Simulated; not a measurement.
# The cost of calculations on Rb9

Rb9 has 9 atoms, and is taken here with a charge of −1 and with spin multiplicity 1. A run at the RPA@PBE/def2-TZVPD level (297 basis functions) took 28 s, on 4 threads of an Intel Xeon at 2.6 GHz, building on an earlier run. Every run below took under a minute.

Neighbour distances: Rb–Rb 4.68 to 5.37 Å. Single points, run with an electronic-structure code. Settings: def2-TZVPD (297 functions); no search from other starts; core potential; started from an earlier run. Each one ran with 4 threads of an Intel Xeon at 2.6 GHz.

| Method | Energy (hartree) | Correlation energy (hartree) | HOMO–LUMO gap (eV) | Wall time | Notes |
| --- | --- | --- | --- | --- | --- |
| LDA | −216.12115 | – | 0.41 | 6.0 s |  |
| PBE | −216.93416 | – | 0.41 | 13 s | also forces |
| r²SCAN | −217.03122 | – | 0.47 | 23 s |  |
| BHLYP | −216.48741 | – | 1.55 | 20 s |  |
| PBE0 | −216.91587 | – | 0.98 | 18 s |  |
| r²SCANh | −216.98093 | – | 0.68 | 25 s |  |
| MP2 | −215.01260 | −0.77776 | – | 17 s | no frozen orbitals |
| RPA@PBE | −215.47578 | −1.27306 | – | 28 s | no frozen orbitals |

No ratio to PBE is drawn for the higher levels, since the runs differ in settings.

The RPA@PBE run was launched with `dft run in.yaml --threads 4 --pin off --events-out ev --progress --plain --max-ram 4787MiB`.

Times are wall-clock times, each measured once on a shared host, where other jobs can slow it. The program was a development build of December 2026, and later builds may differ in speed. The results hold for the settings shown, and need not be converged.
